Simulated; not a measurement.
# What PBEsol and r²SCAN cost for MoPbO4

The system is a crystal of composition MoPbO4. A relaxation of cell and atoms at the r²SCAN+rVV10 level (6 atoms, 8×8×8 k mesh) finished in 72 s, on 2 threads of an Arm Neoverse V2. Every run below took under five minutes.

Starting cell: 6 atoms, space group R-3m, edges of 6.558 Å, angles of 32.6°, 12.15 Å³ per atom. Relaxation of cell and atoms, run with an electronic-structure code. Settings: plane waves to 500 eV with PAW; an 8×8×8 k mesh; no spin polarisation. r²SCAN+rVV10 took 72 s on 2 threads of an Arm Neoverse V2. Result: relaxed volume 12.19 Å³/atom, gap 1.07 eV.

Starting cell: 6 atoms, space group R-3m, edges of 6.813 Å, angles of 34.3°, 14.91 Å³ per atom. Relaxation of cell and atoms, run with an electronic-structure code. Settings: plane waves to 420 eV with PAW; a 6×6×6 k mesh; no spin polarisation. PBEsol took 33 s on 2 threads of an Arm Neoverse V2. Result: relaxed volume 12.15 Å³/atom, gap 0.64 eV.

The r²SCAN+rVV10 run was launched with `dft run input.yaml --threads 2 --pin off --max-ram 2211MiB --backend cpu --events-out ev --progress --plain --runs-dir out`.

Times are wall-clock times, each measured once on a shared host, where other jobs can slow it. The program was a development build of December 2026, and later builds may differ in speed. Gaps are read on the k mesh, which can miss the band edges. The results hold for the settings shown, and need not be converged.
